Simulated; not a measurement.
# CH5BLiS: results and run times by method

CH5BLiS has 9 atoms, and is taken here with a charge of +1 and with spin multiplicity 1. A run at the r²SCAN-D4/def2-SVP level (80 basis functions) took 1.9 s, on 1 thread of an Intel Xeon Platinum 8259CL (Cascade Lake).

Neighbour distances include: C–S 1.61 Å, B–S 1.91 Å, Li–B 2.18 Å, C–H 1.08 Å. Single points, computed with an electronic-structure code. Each run used 1 thread of an Intel Xeon Platinum 8259CL (Cascade Lake).

| Method | Basis | Energy (hartree) | Wall time | Notes |
| --- | --- | --- | --- | --- |
| r²SCAN-D4 | def2-SVP (80 functions) | −471.18838 | 1.9 s | no search from other starts |
| HF | STO-3G (29 functions) | −465.01689 | 0.20 s |  |

No ratio is drawn from the two times, since the runs differ in settings.

The r²SCAN-D4/def2-SVP run was launched with `dft run input.yaml --threads 1 --pin off --max-ram 2610MiB --events-out events.jsonl --progress --plain --runs-dir runs`.

Each time is the wall time of a single run on a shared host, where other jobs can slow it. The program was a development build of December 2026, and later builds may differ in speed. Unless noted, its times include a search for a lower state from other starts. The results hold for the settings shown, and need not be converged.
